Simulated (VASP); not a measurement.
# How long does r²SCAN take for BNH5I?

The system is a crystal of composition BNH5I. A run at the r²SCAN level (16 atoms, 6×6×3 k mesh) needed 12 min in VASP, with 1 MPI rank on an AMD EPYC 7R13 (Zen 3).

Cell: 16 atoms, space group Cmc2_1, edges of 4.812, 4.812 and 8.921 Å, angles of 90°, 90° and 82.9°, 12.81 Å³ per atom. Single point with forces and stress, run with VASP 6.6.1. Settings: plane waves to 660 eV with PAW (B, H, I, N); a 6×6×3 k mesh; no spin polarisation. r²SCAN took 12 min with 1 MPI rank on an AMD EPYC 7R13 (Zen 3). Result: gap 4.68 eV, pressure −1.8 GPa, largest force 3.310 eV/Å.

The forces show that the atoms are well away from equilibrium. The time of r²SCAN includes a first step with PBE, which took 3.1 min.

Another cell: 16 atoms, space group Cmc2_1, edges of 4.742, 4.742 and 8.791 Å, angles of 90°, 90° and 82.9°, 12.26 Å³ per atom. Single point with forces and stress, run with VASP 6.6.1. Settings: plane waves to 600 eV with PAW (B, H, I, N); a 6×6×3 k mesh; no spin polarisation. PBE took 3.1 min with 1 MPI rank on an Intel Xeon. Result: gap 4.27 eV, pressure 2.1 GPa, largest force 3.947 eV/Å.

The forces show that the atoms are well away from equilibrium.

Each step of the r²SCAN run was launched with `mpirun -np 1 vasp_std > vasp.out`.

Each time is the wall time of a single run on a shared host, where other jobs can slow it. Gaps are read on the k mesh, which can miss the band edges. The results hold for the settings shown, and need not be converged.
